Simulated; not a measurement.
# What LDA and CCSD(T) cost for C3H12ClN3Zr

C3H12ClN3Zr has 20 atoms, and is taken here as neutral and with spin multiplicity 1. A run at the CCSD(T)/def2-TZVPP level (452 basis functions) took 87 s, on one NVIDIA H100 GPU and 5 threads of an AMD EPYC 7R13 (Zen 3).

Neighbour distances include: Zr–Cl 2.41 Å, Zr–N 2.02 Å, Zr–C 3.06 Å, C–N 1.45 Å. Single points, run with an electronic-structure code.

| Method | Basis | Energy (hartree) | Correlation energy (hartree) | HOMO–LUMO gap (eV) | Dipole (D) | Wall time | Hardware | Notes |
| --- | --- | --- | --- | --- | --- | --- | --- | --- |
| LDA | def2-TZVPP (452 functions) | −789.28102 | – | 4.20 | – | 12 s | 1 × NVIDIA H100 + 5 threads, AMD EPYC 7R13 (Zen 3) | core potential |
| revPBE-D4 | def2-TZVPP (452 functions) | −793.28108 | – | 4.30 | – | 14 s | 1 × NVIDIA H100 + 5 threads, AMD EPYC 7R13 (Zen 3) | core potential |
| B97M-V | def2-TZVPP (452 functions) | −793.23576 | – | 4.79 | – | 16 s | 1 × NVIDIA H100 + 5 threads, AMD EPYC 7R13 (Zen 3) | core potential |
| r²SCAN-D4 | def2-TZVPP (452 functions) | −793.20088 | – | 4.73 | 3.36 | 18 s | 1 × NVIDIA H100 + 5 threads, AMD EPYC 7R13 (Zen 3) | core potential; also forces |
| HF | STO-3G (78 functions) | −4238.51596 | – | – | – | 1.3 s | 5 threads, AMD EPYC 7R13 (Zen 3) |  |
| HSE06-D4 | def2-TZVPP (452 functions) | −792.85123 | – | 5.64 | – | 14 s | 1 × NVIDIA H100 + 5 threads, AMD EPYC 7R13 (Zen 3) | core potential |
| PBE0-D4 | def2-TZVPP (452 functions) | −792.87704 | – | 6.42 | – | 15 s | 1 × NVIDIA H100 + 5 threads, AMD EPYC 7R13 (Zen 3) | core potential |
| r²SCANh-D4 | def2-TZVPP (452 functions) | −793.16901 | – | 5.53 | – | 14 s | 1 × NVIDIA H100 + 5 threads, AMD EPYC 7R13 (Zen 3) | core potential |
| PBE-QIDH | def2-TZVPP (452 functions) | −792.68442 | – | – | – | 11 s | 1 × NVIDIA H100 + 5 threads, AMD EPYC 7R13 (Zen 3) | 11 frozen orbitals; core potential |
| MP2 | def2-QZVPP (853 functions) | −792.17531 | −1.86736 | – | – | 28 s | 1 × NVIDIA H100 + 5 threads, AMD EPYC 7R13 (Zen 3) | 11 frozen orbitals; core potential |
| RPA@PBE | def2-TZVPP (452 functions) | −792.92809 | −2.75696 | – | – | 15 s | 1 × NVIDIA H100 + 5 threads, AMD EPYC 7R13 (Zen 3) | 11 frozen orbitals; core potential |
| CCSD(T) | def2-TZVPP (452 functions) | −792.13464 | −1.85729 | – | – | 87 s | 1 × NVIDIA H100 + 5 threads, AMD EPYC 7R13 (Zen 3) | 11 frozen orbitals; core potential |

No ratio to LDA/def2-TZVPP is drawn for the higher levels, because of different settings or a GPU on a shared host. A busy host probably lengthened several of these runs.

The CCSD(T)/def2-TZVPP run was launched with `dft run in.yaml --threads 5 --pin off --events-out ev --progress --plain --max-ram 66560MiB --backend cuda --devices 0, --max-vram 37GiB`.

Times are wall-clock times, each measured once on a host shared with other jobs, which makes it rough. Other jobs may have used the GPU too. The program was a development build of December 2026, and later builds may differ in speed. Unless noted, its times include a search for a lower state from other starts. Results belong to these settings; their convergence is not shown here.
